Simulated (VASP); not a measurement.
How long does r²SCAN take for W6CO?

The system is a slab of composition W6CO. A run at the r²SCAN level (8 atoms, 10×7×1 k mesh) took 64 min in VASP, with 1 MPI rank on an AMD EPYC (Zen 5).

Cell: 8 atoms, edges of 4.461, 4.461 and 20.907 Å, angles of 90°, 90° and 120°. Single point with forces and stress, run with VASP 6.6.1. Settings: plane waves to 520 eV with PAW (C, O, W_sv); a 6×6×1 k mesh; no spin polarisation. PBEsol took 5.6 min with 1 MPI rank on an Intel Xeon. Result: gap 0.05 eV, largest force 2.244 eV/Å.

The forces show that the atoms are well away from equilibrium.

Another structure of this composition: 8 atoms, edges of 2.841, 4.017 and 27.251 Å, angles of 90°. Single point with forces and stress, computed with VASP 6.6.1. Settings: plane waves to 580 eV with PAW (C, O, W_sv); a 10×7×1 k mesh; no spin polarisation. r²SCAN took 64 min with 1 MPI rank on an AMD EPYC (Zen 5). Result: no gap, largest force 2.149 eV/Å.

The forces show that the atoms are well away from equilibrium. The time of r²SCAN includes a first step with PBE, which took 16 min.

Each step of the r²SCAN run was launched with:
    mpirun -np 1 vasp_std > vasp.out

Times are wall-clock times, each measured once on a host shared with other jobs, which makes it rough. Gaps lie between the cell's highest filled and lowest empty level on the k mesh. Results belong to these settings; their convergence is not shown here.
